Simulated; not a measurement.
# The cost of calculations on Nb3Te

The system is a crystal of composition Nb3Te. A relaxation of cell and atoms at the r²SCAN level (4 atoms, 4×4×4 k mesh) finished in 26 s, on 1 thread of a virtual AMD Turin (Zen 5). Every run below took under a minute.

Starting cell: 4 atoms, space group Pm-3m, edges of 4.368 Å, angles of 90°, 20.83 Å³ per atom. Relaxations of cell and atoms, run with an electronic-structure code. Settings: a 4×4×4 k mesh; no spin polarisation.
- PBE (plane waves to 420 eV with PAW): 29 s on 1 thread of an Intel Xeon Platinum 8259CL (Cascade Lake); relaxed volume 33.37 Å³/atom, no gap
- r²SCAN (plane waves to 500 eV with PAW): 26 s on 1 thread of a virtual AMD Turin (Zen 5); relaxed volume 33.10 Å³/atom, no gap

No ratio is drawn from the two times, since the runs differ in hardware and settings.

The r²SCAN run was launched with `dft run input.yaml --threads 1 --pin off --max-ram 3072MiB --backend cpu --events-out ev --progress --plain --runs-dir out`.

Times are wall-clock times, each measured once on a shared host, where other jobs can slow it. The times of the program are those of a development build of December 2026. Results belong to these settings; their convergence is not shown here.
